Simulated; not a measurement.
# Timings for Li30Y2Br32: r²SCAN and HSE06

The system is a supercell of composition Li30Y2Br32. A run at the HSE06 level (64 atoms, 1×1×1 shifted k mesh) finished in 4.5 min, on 7 threads of an Arm Neoverse V2. Every run below took under five minutes.

Cell: 64 atoms, edges of 10.823 Å, angles of 90°, 19.81 Å³ per atom. Single points with forces, populations and analysis of states, run with an electronic-structure code. Settings: a 1×1×1 shifted k mesh; no spin polarisation; symmetry off. Hardware for each run: 7 threads of an Arm Neoverse V2.
- r²SCAN (plane waves to 500 eV with PAW): 48 s; gap 0.72 eV, largest force 0.150 eV/Å
- HSE06 (plane waves to 420 eV with PAW): 4.5 min; gap 1.23 eV, largest force 0.204 eV/Å

No ratio is drawn from the two times, since the runs differ in settings.

The HSE06 run was launched with `dft run in.yaml --threads 7 --pin off --max-ram 13300MiB --runs-dir r --events-out ev --progress --plain`.

Times are wall-clock times, each measured once on a shared host, where other jobs can slow it. The times of the program are those of a development build of December 2026. Gaps lie between the cell's highest filled and lowest empty level on the k mesh. Results belong to these settings; their convergence is not shown here.
